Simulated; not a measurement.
# What r²SCAN and PBE0 cost for C4H2F3NS

C4H2F3NS (SMILES FC(F)(F)c1cscn1) has 11 atoms, and is taken here as neutral and with spin multiplicity 3, which need not be its ground state. A run at the PBE0/def2-SVPD level (212 basis functions) finished in 15 s, on 4 threads of an Arm Neoverse V1. Every run below took under a minute.

Neighbour distances include: C–S 1.72 to 1.75 Å, C–F 1.35 to 1.36 Å, C–N 1.31 to 1.37 Å, C–C 1.38 to 1.51 Å. Single point, computed with an electronic-structure code. Settings: def2-SVPD (212 functions); unrestricted. PBE0 took 15 s on 4 threads of an Arm Neoverse V1. Result: energy −904.83457 hartree.

Another geometry was used too. Neighbour distances include: C–S 1.71 to 1.74 Å, C–F 1.34 Å, C–N 1.28 to 1.35 Å, C–C 1.37 to 1.50 Å. Single point, computed with an electronic-structure code. Settings: def2-SVP (140 functions); unrestricted; no search from other starts. r²SCAN-D4 took 11 s on 2 threads of an Arm Neoverse V1. Result: energy −905.18977 hartree.

The PBE0/def2-SVPD run was launched with `dft run input.yaml --threads 4 --pin off --max-ram 7830MiB --events-out events.jsonl --progress --plain --runs-dir runs`.

Each time is the wall time of a single run on a shared host, where other jobs can slow it. The times of the program are those of a development build of December 2026. Unless noted, its times include a search for a lower state from other starts. Results belong to these settings; their convergence is not shown here.
